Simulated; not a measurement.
# C3H8AlF at 2 levels of theory: results, times and hardware

C3H8AlF has 13 atoms, and is taken here as neutral and with spin multiplicity 1. A run at the r²SCAN-D4/def2-SVP level (114 basis functions) took 2.0 s, on 2 threads of an Arm Neoverse V1. Every run below took under ten seconds.

Neighbour distances include: Al–F 1.68 Å, Al–C 2.13 Å, C–C 1.44 Å, Al–H 1.55 Å. Single points, run with an electronic-structure code. Each one ran with 2 threads of an Arm Neoverse V1.
- r²SCAN-D4 (def2-SVP, 114 functions; no search from other starts): 2.0 s; energy −460.99318 hartree
- HF (STO-3G, 37 functions): 0.18 s; energy −453.84380 hartree

No cost ratio is given, since the runs differ in settings.

The r²SCAN-D4/def2-SVP run was launched with `dft run input.yaml --threads 2 --pin off --max-ram 4350MiB --events-out events.jsonl --progress --plain --runs-dir runs`.

Times are wall-clock times, each measured once on a host shared with other jobs, which makes it rough. The times of the program are those of a development build of December 2026. Unless noted, its times include a search for a lower state from other starts. Results belong to these settings; their convergence is not shown here.
